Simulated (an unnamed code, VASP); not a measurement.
Cd7ZnSe8: results and run times by method

The system is an interface cell of composition Cd7ZnSe8. A run at the HSE06 level (16 atoms, 4×4×1 k mesh) finished in 12 s in the unnamed code, on one NVIDIA GB200 GPU and 8 threads of an Arm Neoverse V2.

Cell: 16 atoms, edges of 3.977, 3.977 and 29.520 Å, angles of 90°, 90° and 120°. Single point with forces, populations and analysis of states, run with the unnamed code. Settings: plane waves to 420 eV with PAW; a 4×4×1 k mesh; no spin polarisation. HSE06 took 12 s on one NVIDIA GB200 GPU and 8 threads of an Arm Neoverse V2. Result: gap 1.18 eV, largest force 0.072 eV/Å.

The cell is the same as above. Single point with forces and stress, run with VASP 6.6.1. Settings: plane waves to 400 eV with PAW (Cd, Se, Zn); a 6×6×1 k mesh; no spin polarisation; PBEsol. Result: gap 0.13 eV, largest force 0.023 eV/Å.

The HSE06 run was launched with:
    dft run in.yaml --threads 8 --pin off --max-ram 118750MiB --runs-dir r --events-out ev --progress --plain --backend cuda --devices 0, --max-vram 170GiB

Each time is the wall time of a single run on a shared host, where other jobs can slow it. Other jobs may have used the GPU too. The times of the unnamed code are those of a development build of December 2026. Gaps lie between the cell's highest filled and lowest empty level on the k mesh. Results belong to these settings; their convergence is not shown here.
